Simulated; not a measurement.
# Timings for InSiNH8O3: r²SCAN and PBE0

InSiNH8O3 (SMILES [NH3+][InH2-][O][SiH](O)O) has 14 atoms, and is taken here as neutral and with spin multiplicity 3, which need not be its ground state. A run at the PBE0/def2-SVPD level (209 basis functions) needed 87 s, on 2 threads of an Arm Neoverse V1. Every run below took under five minutes.

Neighbour distances include: In–O 2.07 Å, In–N 2.33 Å, Si–O 1.60 to 1.70 Å, In–H 1.72 to 1.73 Å. Single point, run with an electronic-structure code. Settings: def2-SVPD (209 functions); unrestricted; core potential. PBE0 took 87 s on 2 threads of an Arm Neoverse V1. Result: energy −764.10825 hartree.

Another geometry was used too. Neighbour distances include: In–O 2.04 Å, In–N 2.33 Å, Si–O 1.58 to 1.66 Å, In–H 1.68 Å. Single point, run with an electronic-structure code. Settings: def2-SVP (140 functions); unrestricted; no search from other starts; core potential. r²SCAN-D4 took 11 s on 2 threads of an Arm Neoverse V1. Result: energy −764.39632 hartree.

The PBE0/def2-SVPD run was launched with `dft run input.yaml --threads 2 --pin off --max-ram 6090MiB --events-out events.jsonl --progress --plain --runs-dir runs`.

Each time is the wall time of a single run on a shared host, where other jobs can slow it. The program was a development build of December 2026, and later builds may differ in speed. Unless noted, its times include a search for a lower state from other starts. Results belong to these settings; their convergence is not shown here.
